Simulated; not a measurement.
# How long does CCSD(T) take for C3H5ClGaN?

C3H5ClGaN (SMILES [CH2][C][N][Ga]([CH3])[Cl]) has 11 atoms, and is taken here as neutral and with spin multiplicity 3, which need not be its ground state. A run at the CCSD(T)/def2-SVP level (131 basis functions) took 47 s, on 2 threads of an Intel Xeon 6975P-C (Granite Rapids). Every run below took under a minute.

Neighbour distances include: Ga–Cl 2.22 Å, Ga–N 2.18 Å, Ga–C 1.99 Å, C–N 1.17 Å. Single points, run with an electronic-structure code. Settings: unrestricted. Each one ran with 2 threads of an Intel Xeon 6975P-C (Granite Rapids).

| Method | Basis | Energy (hartree) | Correlation energy (hartree) | Wall time | Notes |
| --- | --- | --- | --- | --- | --- |
| MP2 | def2-TZVPP (284 functions) | −2554.83350 | −1.03656 | 12 s | 18 frozen orbitals |
| CCSD(T) | def2-SVP (131 functions) | −2554.12783 | −0.93357 | 47 s | 18 frozen orbitals |

No ratio is drawn from the two times, since the runs differ in settings. ⟨S²⟩ of the unrestricted determinant reaches 2.17, against 2.00 for a pure spin state.

The CCSD(T)/def2-SVP run was launched with `dft run input.yaml --threads 2 --pin off --max-ram 5220MiB --events-out events.jsonl --progress --plain --runs-dir runs`.

Times are wall-clock times, each measured once on a host shared with other jobs, which makes it rough. The program was a development build of December 2026, and later builds may differ in speed. Unless noted, its times include a search for a lower state from other starts. Results belong to these settings; their convergence is not shown here.
